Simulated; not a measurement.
# The cost of calculations on WHO2Cl2F

WHO2Cl2F (SMILES [O]=[W]([OH])([F])([Cl])[Cl]) has 7 atoms, and is taken here as neutral and with spin multiplicity 1. A run at the CCSD(T)/def2-TZVPP level (247 basis functions) needed 7.6 min, on 4 threads of an Arm Neoverse V2.

Neighbour distances: W–Cl 2.29 to 2.31 Å, W–F 1.85 Å, W–O 1.67 to 1.88 Å, O–H 0.96 Å. Single points, run with an electronic-structure code. Settings: core potential. Hardware for each run: 4 threads of an Arm Neoverse V2.

| Method | Basis | Energy (hartree) | Correlation energy (hartree) | HOMO–LUMO gap (eV) | Dipole (D) | Wall time | Notes |
| --- | --- | --- | --- | --- | --- | --- | --- |
| LDA | def2-TZVPP (247 functions) | −1234.04642 | – | 2.83 | – | 1.4 s |  |
| revPBE-D4 | def2-TZVPP (247 functions) | −1238.64524 | – | 2.91 | – | 2.2 s |  |
| B97M-V | def2-TZVPP (247 functions) | −1238.47920 | – | 3.36 | – | 11 s |  |
| r²SCAN-D4 | def2-TZVPP (247 functions) | −1238.67602 | – | 3.25 | 2.01 | 6.5 s | also forces |
| HSE06-D4 | def2-TZVPP (247 functions) | −1238.19988 | – | 4.17 | – | 4.5 s |  |
| PBE0-D4 | def2-TZVPP (247 functions) | −1238.22620 | – | 4.94 | – | 3.8 s |  |
| r²SCANh-D4 | def2-TZVPP (247 functions) | −1238.62266 | – | 4.02 | – | 7.5 s |  |
| B2PLYP | def2-TZVPP (247 functions) | −1238.27631 | – | – | – | 7.5 s | 13 frozen orbitals |
| MP2 | def2-QZVPP (422 functions) | −1237.30641 | −1.78863 | – | – | 21 s | 13 frozen orbitals |
| RPA@PBE | def2-TZVPP (247 functions) | −1237.74809 | −2.38190 | – | – | 9.5 s | 13 frozen orbitals |
| CCSD(T) | def2-TZVPP (247 functions) | −1237.15388 | −1.67445 | – | – | 7.6 min | 13 frozen orbitals |

On like hardware and at like settings, B2PLYP/def2-TZVPP took about 5.2 times as long as LDA/def2-TZVPP, RPA@PBE/def2-TZVPP about 6.6 times and CCSD(T)/def2-TZVPP about 310 times. No ratio to LDA/def2-TZVPP is drawn for r²SCAN-D4/def2-TZVPP or MP2/def2-QZVPP, since the runs differ in settings.

The CCSD(T)/def2-TZVPP run was launched with `dft run in.yaml --threads 4 --pin off --events-out ev --progress --plain --max-ram 10444MiB`.

Times are wall-clock times, each measured once on a host shared with other jobs, which makes it rough. The times of the program are those of a development build of December 2026. Unless noted, its times include a search for a lower state from other starts. The results hold for the settings shown, and need not be converged.
